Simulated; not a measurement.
# VMo2Te6: results and run times by method

The system is a crystal of composition VMo2Te6. A run at the r²SCAN level (9 atoms, 12×12×2 k mesh) needed 8.4 min, on 4 threads of an Intel Xeon Platinum 8259CL (Cascade Lake). Every run below took under ten minutes.

Cell: 9 atoms, space group P-6m2, edges of 3.570, 3.570 and 25.798 Å, angles of 90°, 90° and 120°, 31.64 Å³ per atom. Single points with forces, stress and populations, run with an electronic-structure code. Settings: spin-polarised. Hardware for each run: 4 threads of an Intel Xeon Platinum 8259CL (Cascade Lake).
- PBE (plane waves to 420 eV with PAW; 6×6×1 mesh): 29 s; gap 0.18 eV, pressure 0.0 GPa, largest force 0.017 eV/Å, net moment 0.98 μB
- r²SCAN (plane waves to 500 eV with PAW; 12×12×2 mesh; also bands on a path, DOS, Bader charges and fields on a grid): 8.4 min; gap 0.23 eV, pressure −0.5 GPa, largest force 0.214 eV/Å, net moment 1.00 μB

No cost ratio is given, since the runs differ in settings.

The r²SCAN run was launched with `dft run input.yaml --threads 4 --pin off --max-ram 8192MiB --backend cpu --events-out ev --progress --plain --runs-dir out`.

Each time is the wall time of a single run on a shared host, where other jobs can slow it. The program was a development build of December 2026, and later builds may differ in speed. With spin, its times can include a search for a lower state. Gaps are read on the k mesh, which can miss the band edges. Some runs may not have reached the lowest state. The results hold for the settings shown, and need not be converged.
